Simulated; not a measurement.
# RbNiCl3 at 2 levels of theory: results, times and hardware

The system is a crystal of composition RbNiCl3. A run at the r²SCAN level (10 atoms, 6×6×6 k mesh) finished in 4.1 min, on 1 thread of an Arm Neoverse V1.

Cell: 10 atoms, space group P6_3/mmc, edges of 7.111, 7.111 and 5.971 Å, angles of 90°, 90° and 120°, 26.15 Å³ per atom. Single points with populations, computed with an electronic-structure code. Settings: a 6×6×6 k mesh; spin-polarised. Each one ran with 1 thread of an Arm Neoverse V1.
- PBE (plane waves to 420 eV with PAW; started from an earlier run; also analysis of states): 1.8 min; gap 1.18 eV, net moment 4.00 μB
- r²SCAN (plane waves to 500 eV with PAW; also forces and stress): 4.1 min; gap 2.32 eV, pressure −0.8 GPa, net moment 4.00 μB

No cost ratio is given, since the runs differ in settings.

The r²SCAN run was launched with `dft run input.yaml --threads 1 --pin off --max-ram 2560MiB --backend cpu --events-out ev --progress --plain --runs-dir out`.

Times are wall-clock times, each measured once on a host shared with other jobs, which makes it rough. The times of the program are those of a development build of December 2026. With spin, its times can include a search for a lower state. Gaps are read on the k mesh, which can miss the band edges. Some runs may not have reached the lowest state. The results hold for the settings shown, and need not be converged.
